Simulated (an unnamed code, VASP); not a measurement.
ScBiO3: PBEsol and r²SCAN

The system is a crystal of composition ScBiO3. A relaxation of cell and atoms at the r²SCAN+rVV10 level (10 atoms, 6×6×4 k mesh) took 60 s in the unnamed code, on 4 threads of an Arm Neoverse V1.

Starting cell: 10 atoms, space group P6_3/mmc, edges of 5.032, 5.032 and 6.823 Å, angles of 90°, 90° and 120°, 14.96 Å³ per atom. Relaxation of cell and atoms, run with the unnamed code. Settings: plane waves to 500 eV with PAW; a 6×6×4 k mesh; no spin polarisation. r²SCAN+rVV10 took 60 s on 4 threads of an Arm Neoverse V1. Result: relaxed volume 14.92 Å³/atom, no gap.

The cell is the same as at the start above. Single point with forces and stress, run with VASP 6.6.1. Settings: plane waves to 600 eV with PAW (Bi_d, O, Sc_sv); a 6×6×6 k mesh; no spin polarisation; PBEsol. Result: no gap, pressure 0.2 GPa, largest force 0.034 eV/Å.

The r²SCAN+rVV10 run was launched with:
    dft run input.yaml --threads 4 --pin off --max-ram 4608MiB --backend cpu --events-out ev --progress --plain --runs-dir out

Each time is the wall time of a single run on a host shared with other jobs, which makes it rough. The unnamed code was a development build of December 2026, and later builds may differ in speed. Results belong to these settings; their convergence is not shown here.
